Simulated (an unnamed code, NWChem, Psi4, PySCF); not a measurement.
# How long does CCSD(T) take for CdF2?

CdF2 has 3 atoms, and is taken here as neutral and with spin multiplicity 1. A run at the CCSD(T)/def2-TZVPP level (118 basis functions) finished in 4.9 s in the unnamed code, on 2 threads of an Arm Neoverse V2, building on an earlier run.

Neighbour distances: Cd–F 1.92 Å. Single points, computed with the unnamed code. Settings: core potential; started from an earlier run. Each run used 2 threads of an Arm Neoverse V2.

| Method | Basis | Energy (hartree) | Correlation energy (hartree) | HOMO–LUMO gap (eV) | Wall time | Notes |
| --- | --- | --- | --- | --- | --- | --- |
| PBE-D4 | def2-TZVP (102 functions) | −367.38901 | – | 4.80 | 0.75 s | no search from other starts |
| revPBE-D4 | def2-TZVP (102 functions) | −367.55716 | – | 4.82 | 0.75 s | no search from other starts |
| r²SCAN-D4 | def2-TZVP (102 functions) | −367.54639 | – | 5.46 | 1.9 s | no search from other starts; also forces |
| BHLYP-D4 | def2-TZVP (102 functions) | −367.40295 | – | 10.37 | 0.95 s | no search from other starts |
| PBE0-D4 | def2-TZVP (102 functions) | −367.37004 | – | 7.67 | 1.1 s |  |
| r²SCANh-D4 | def2-TZVP (102 functions) | −367.51761 | – | 6.53 | 1.7 s | no search from other starts |
| B2PLYP | def2-TZVP (102 functions) | −367.32333 | – | – | 1.7 s | 2 frozen orbitals; no search from other starts |
| MP2 | def2-TZVP (102 functions) | −366.86664 | −1.01191 | – | 0.60 s | 2 frozen orbitals; no search from other starts |
| RPA@PBE | def2-TZVP (102 functions) | −367.20368 | −1.40894 | – | 1.6 s | 2 frozen orbitals; no search from other starts |
| CCSD(T) | def2-TZVPP (118 functions) | −367.07063 | −1.21252 | – | 4.9 s | 2 frozen orbitals; no search from other starts |

No ratio to PBE-D4/def2-TZVP is drawn for the higher levels, because of different settings or a start from an earlier run.

Another geometry was used too. Neighbour distances: Cd–F 1.84 Å. Single points, run with Psi4 1.11. Settings: core potential.

| Method | Basis | Energy (hartree) | Correlation energy (hartree) | HOMO–LUMO gap (eV) | Dipole (D) | Hardware | Notes |
| --- | --- | --- | --- | --- | --- | --- | --- |
| PBE | def2-TZVP (102 functions) | −367.38052 | – | 5.36 | 0.08 | 1 thread, AMD EPYC 9R45 (Zen 5) | also forces |
| r²SCAN | def2-TZVP (102 functions) | −367.54076 | – | 6.06 | 0.09 | 1 thread, AMD EPYC 9R45 (Zen 5) |  |
| HF | def2-TZVP (102 functions) | −365.84744 | – | 15.91 | 0.12 | 1 thread, Intel Xeon Platinum 8488C (Sapphire Rapids) | also forces |
| PBE0 | def2-TZVP (102 functions) | −367.36360 | – | 8.24 | 0.09 | 1 thread, AMD EPYC 9R45 (Zen 5) |  |
| B2PLYP | def2-SVPD (80 functions) | −366.98096 | – | – | – | 1 thread, Intel Xeon 6975P-C (Granite Rapids) | 2 frozen orbitals; density fitting for correlation |
| MP2 | def2-TZVP (102 functions) | −366.86207 | −1.01463 | – | – | 1 thread, Intel Xeon Platinum 8488C (Sapphire Rapids) | 2 frozen orbitals |

No ratio to PBE/def2-TZVP is drawn for the higher levels, since the runs differ in hardware or settings.

The geometry is the same as just above. Single points, run with NWChem 7.3.0. Hardware for each run: 1 thread of an Intel Xeon Platinum 8488C (Sapphire Rapids).

| Method | Basis | Energy (hartree) | HOMO–LUMO gap (eV) | Dipole (D) | Notes |
| --- | --- | --- | --- | --- | --- |
| B86bPBE | def2-TZVPP (118 functions) | −367.59134 | – | 0.08 | unrestricted; core potential |
| TPSS | def2-SVPD (80 functions) | −367.23838 | 5.72 | 0.09 | core potential; also forces |
| PBE0 | STO-3G (37 functions) | −5609.93491 | 8.52 | 0.04 | also forces |
| B2PLYP | def2-SVPD (80 functions) | −366.98095 | – | – | 2 frozen orbitals; core potential |

No ratio to B86bPBE/def2-TZVPP is drawn for TPSS/def2-SVPD, PBE0/STO-3G or B2PLYP/def2-SVPD, since the runs differ in settings.

Neighbour distances: Cd–F 1.92 Å. Single points with forces, computed with PySCF 2.14.0. Each one ran with 1 thread of an Intel Xeon at 2.7 GHz.

| Method | Basis | Energy (hartree) | Correlation energy (hartree) | HOMO–LUMO gap (eV) | Notes |
| --- | --- | --- | --- | --- | --- |
| r²SCAN | STO-3G (37 functions) | −5610.46985 | – | 5.25 |  |
| PBE0 | def2-TZVP (102 functions) | −367.36904 | – | 7.66 | core potential |
| MP2 | def2-TZVP (102 functions) | −366.86665 | −1.01188 | – | 2 frozen orbitals; core potential |

The CCSD(T)/def2-TZVPP run was launched with `dft run in.yaml --threads 2 --pin off --events-out ev --progress --plain --max-ram 4352MiB`.

Times are wall-clock times, each measured once on a host shared with other jobs, which makes it rough. The times of the unnamed code are those of a development build of December 2026. Unless noted, its times include a search for a lower state from other starts. Results belong to these settings; their convergence is not shown here.
